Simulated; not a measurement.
# The cost of calculations on CH11AlN2

CH11AlN2 has 15 atoms, and is taken here as neutral and with spin multiplicity 1. A run at the CCSD(T)/def2-TZVPP level (289 basis functions) finished in 95 s, on 8 threads of an Arm Neoverse V2.

Neighbour distances include: Al–N 1.96 to 2.20 Å, Al–C 2.25 Å, Al–H 1.60 to 1.87 Å, N–H 1.01 to 1.25 Å. The geometry comes from a search for a transition state. Single points, run with an electronic-structure code. Each one ran with 8 threads of an Arm Neoverse V2.

| Method | Basis | Energy (hartree) | Correlation energy (hartree) | HOMO–LUMO gap (eV) | Wall time | Notes |
| --- | --- | --- | --- | --- | --- | --- |
| LDA | def2-TZVPP (289 functions) | −394.31765 | – | – | 0.75 s |  |
| PBE-D4 | def2-TZVPP (289 functions) | −396.38613 | – | – | 1.1 s |  |
| B97M-V | def2-TZVPP (289 functions) | −396.65026 | – | – | 4.4 s |  |
| r²SCAN-D4 | def2-TZVPP (289 functions) | −396.60769 | – | – | 2.0 s |  |
| HF | STO-3G (35 functions) | −390.21892 | – | – | 0.10 s |  |
| B3LYP-D4 | def2-TZVPP (289 functions) | −396.77337 | – | – | 1.4 s |  |
| PBE0-D4 | def2-TZVPP (289 functions) | −396.42833 | – | 6.17 | 1.6 s |  |
| ωB97M-V | def2-TZVPP (289 functions) | −396.60804 | – | – | 4.2 s |  |
| PBE-QIDH | def2-TZVPP (289 functions) | −396.31566 | – | – | 2.8 s | 8 frozen orbitals |
| MP2 | def2-QZVPP (571 functions) | −395.96566 | −0.82419 | – | 14 s | 8 frozen orbitals |
| RPA@PBE | def2-TZVPP (289 functions) | −396.39590 | −1.31576 | – | 3.0 s | 8 frozen orbitals |
| CCSD(T) | def2-TZVPP (289 functions) | −395.97865 | −0.85237 | – | 95 s | 8 frozen orbitals |

At the same numerical settings on the same kind of machine, PBE-QIDH/def2-TZVPP took about 2.6 times as long as PBE-D4/def2-TZVPP, RPA@PBE/def2-TZVPP about 2.7 times and CCSD(T)/def2-TZVPP about 86 times. No ratio to PBE-D4/def2-TZVPP is drawn for MP2/def2-QZVPP, since the runs differ in settings.

The CCSD(T)/def2-TZVPP run was launched with `dft run in.yaml --threads 8 --pin off --events-out ev --progress --plain --max-ram 19148MiB`.

Each time is the wall time of a single run on a shared host, where other jobs can slow it. The times of the program are those of a development build of December 2026. Unless noted, its times include a search for a lower state from other starts. Results belong to these settings; their convergence is not shown here.
